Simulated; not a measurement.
# C16H20Sn: results and run times by method

C16H20Sn has 37 atoms, and is taken here with a charge of −1 and with spin multiplicity 2. A run at the PBE-QIDH/def2-TZVP level (666 basis functions) finished in 27 s, on one NVIDIA H100 GPU and 2 threads of an AMD EPYC 7R13 (Zen 3), building on an earlier run. Every run below took under a minute.

Neighbour distances: Sn–C 2.17 to 2.19 Å, C–C 1.40 to 1.53 Å, C–H 1.10 to 1.11 Å. Single points, computed with an electronic-structure code. Settings: def2-TZVP (666 functions); unrestricted; no search from other starts; density fitting; core potential. Hardware for each run: one NVIDIA H100 GPU and 2 threads of an AMD EPYC 7R13 (Zen 3).

| Method | Energy (hartree) | Wall time | Notes |
| --- | --- | --- | --- |
| PBE-D4 | −835.44003 | 17 s | started from an earlier run |
| PBE0-D4 | −835.50848 | 32 s |  |
| PBE-QIDH | −835.14674 | 27 s | 20 frozen orbitals; started from an earlier run |

No ratio to PBE-D4 is drawn for PBE0-D4 or PBE-QIDH, because of different settings or a start from an earlier run. The highest filled level lies above zero in at least one run, where the extra charge is then held only by the finite basis.

The PBE-QIDH run was launched with `dft run in.yaml --threads 2 --pin off --events-out ev --progress --plain --max-ram 32768MiB --backend cuda --devices 0, --max-vram 18GiB`.

Times are wall-clock times, each measured once on a host shared with other jobs, which makes it rough. Other jobs may have used the GPU too. The times of the program are those of a development build of December 2026. Results belong to these settings; their convergence is not shown here.
